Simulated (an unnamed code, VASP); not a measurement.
SrTa2As4: results and run times by method

The system is a crystal of composition SrTa2As4. A relaxation of cell and atoms at the r²SCAN+rVV10 level (7 atoms, 6×6×6 k mesh) took 3.9 h in VASP, with 1 MPI rank on an Intel Xeon.

Starting cell: 7 atoms, space group I-4, edges of 6.286 Å, angles of 116.7°, 116.7° and 95.8°, 26.19 Å³ per atom. Relaxation of cell and atoms, computed with VASP 6.6.1. Settings: plane waves to 550 eV with PAW (As, Sr_sv, Ta_pv); a 6×6×6 k mesh; no spin polarisation. r²SCAN+rVV10 took 3.9 h with 1 MPI rank on an Intel Xeon. Result: relaxed volume 28.90 Å³/atom, gap 1.02 eV.

The time of r²SCAN+rVV10 includes a first relaxation with PBE, which took 55 min.

Starting cell: 7 atoms, space group P1, edges of 6.203, 6.211 and 6.341 Å, angles of 117.4°, 116.3° and 95.5°, 25.72 Å³ per atom. Relaxation of cell and atoms, run with the unnamed code. Further output: fields on a grid. Settings: plane waves to 420 eV with PAW; a 4×4×4 k mesh; no spin polarisation; PBEsol. Result: relaxed volume 23.08 Å³/atom, no gap.

Each step of the r²SCAN+rVV10 run was launched with:
    mpirun -np 1 vasp_std > vasp.out

Times are wall-clock times, each measured once on a host shared with other jobs, which makes it rough. Gaps are read on the k mesh, which can miss the band edges. Results belong to these settings; their convergence is not shown here.
